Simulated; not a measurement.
# PdN: results and run times by method

PdN has 2 atoms, and is taken here as neutral and with spin multiplicity 6, which need not be its ground state. A run at the CCSDT(Q)/def2-TZVPP level (87 basis functions) took 58 s, on one NVIDIA H100 GPU and 2 threads of an AMD EPYC 7R13 (Zen 3). Every run below took under a minute.

Neighbour distances: Pd–N 1.80 Å. Single points, run with an electronic-structure code. Settings: def2-TZVPP (87 functions); unrestricted; core potential.

| Method | Energy (hartree) | Correlation energy (hartree) | Wall time | Hardware | Notes |
| --- | --- | --- | --- | --- | --- |
| PBE | −182.38709 | – | 8.5 s | 1 thread, AMD EPYC 7R13 (Zen 3) |  |
| r²SCAN | −182.45771 | – | 27 s | 1 thread, AMD EPYC 7R13 (Zen 3) |  |
| HF | −181.35937 | – | 3.5 s | 1 thread, AMD EPYC 7R13 (Zen 3) |  |
| B3LYP | −182.47537 | – | 2.4 s | 1 thread, AMD EPYC 7R13 (Zen 3) |  |
| PBE0 | −182.35948 | – | 2.5 s | 1 thread, AMD EPYC 7R13 (Zen 3) |  |
| ωB97M-V | −182.33122 | – | 19 s | 1 thread, AMD EPYC 7R13 (Zen 3) |  |
| B2PLYP | −182.21035 | – | 6.5 s | 1 thread, AMD EPYC 7R13 (Zen 3) | 5 frozen orbitals |
| RPA@PBE | −182.01727 | −0.70707 | 12 s | 1 thread, AMD EPYC 7R13 (Zen 3) | 5 frozen orbitals |
| CCSD(T) | −181.82936 | −0.46998 | 28 s | 1 × NVIDIA H100 + 2 threads, AMD EPYC 7R13 (Zen 3) | 5 frozen orbitals |
| CCSDT(Q) | −181.83089 | −0.47151 | 58 s | 1 × NVIDIA H100 + 2 threads, AMD EPYC 7R13 (Zen 3) | 5 frozen orbitals |

No ratio to PBE is drawn for the higher levels, because of different hardware or searches for a lower state. CCSDT(Q) lies 1.53 millihartree below CCSD(T).

The CCSDT(Q) run was launched with `dft run in.yaml --threads 2 --pin off --events-out ev --progress --plain --max-ram 24576MiB --backend cuda --devices 0, --max-vram 18GiB`.

Times are wall-clock times, each measured once on a host shared with other jobs, which makes it rough. Other jobs may have used the GPU too. The program was a development build of December 2026, and later builds may differ in speed. Unless noted, its times include a search for a lower state from other starts. Results belong to these settings; their convergence is not shown here.
